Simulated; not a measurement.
# Timings for B63N63: PBE, HSE06 and more

The system is a supercell of composition B63N63. A run at the HSE06 level (126 atoms, 1×1×1 shifted k mesh) needed 38 s, on one NVIDIA H100 GPU and 4 threads of an AMD EPYC 7R13 (Zen 3), building on an earlier run. Every run below took under a minute.

Cell: 126 atoms, edges of 9.953, 9.953 and 12.991 Å, angles of 90°, 90° and 120°, 8.85 Å³ per atom. Single points with forces, run with an electronic-structure code. Settings: no spin polarisation. Each one ran with one NVIDIA H100 GPU and 4 threads of an AMD EPYC 7R13 (Zen 3).
- PBE (plane waves to 420 eV with PAW (an earlier set); 2×2×2 shifted mesh; started from an earlier run; also populations and analysis of states): 50 s; gap 0.76 eV, largest force 0.090 eV/Å
- r²SCAN (plane waves to 500 eV with PAW (an earlier set); 1×1×1 shifted mesh): 13 s; gap 1.04 eV, largest force 0.217 eV/Å
- HSE06 (plane waves to 420 eV with PAW (an earlier set); 1×1×1 shifted mesh; started from an earlier run; also populations and analysis of states): 38 s; gap 2.04 eV, largest force 0.517 eV/Å

No ratio to PBE is drawn for r²SCAN or HSE06, since the runs differ in settings.

Each time is the wall time of a single run on a host shared with other jobs, which makes it rough. Other jobs may have used the GPU too. The program was a development build of December 2026, and later builds may differ in speed. Gaps lie between the cell's highest filled and lowest empty level on the k mesh. The 1×1×1 mesh is coarse, and a denser one would cost more. Results belong to these settings; their convergence is not shown here.
